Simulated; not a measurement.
# The cost of calculations on LaAgAl3

The system is a crystal of composition LaAgAl3. A relaxation of cell and atoms at the r²SCAN level (10 atoms, 6×6×6 k mesh) needed 69 s, on 4 threads of an Intel Xeon 6975P-C (Granite Rapids). Every run below took under five minutes.

Starting cell: 10 atoms, space group Cmcm, edges of 6.289, 6.289 and 6.147 Å, angles of 90°, 90° and 119.2°, 21.22 Å³ per atom. Relaxations of cell and atoms, run with an electronic-structure code. Settings: a 6×6×6 k mesh; no spin polarisation. Each one ran with 4 threads of an Intel Xeon 6975P-C (Granite Rapids).

| Method | Basis | Relaxed volume (Å³/atom) | Gap (eV) | Wall time |
| --- | --- | --- | --- | --- |
| LDA | PAW, 420 eV | 19.98 | none | 43 s |
| PBE-D3(BJ) | PAW, 420 eV | 20.42 | none | 46 s |
| r²SCAN | PAW, 500 eV | 21.01 | none | 69 s |

No ratio to PBE-D3(BJ) is drawn for r²SCAN, since the runs differ in settings.

The r²SCAN run was launched with `dft run input.yaml --threads 4 --pin off --max-ram 10240MiB --backend cpu --events-out ev --progress --plain --runs-dir out`.

Times are wall-clock times, each measured once on a host shared with other jobs, which makes it rough. The times of the program are those of a development build of December 2026. Results belong to these settings; their convergence is not shown here.
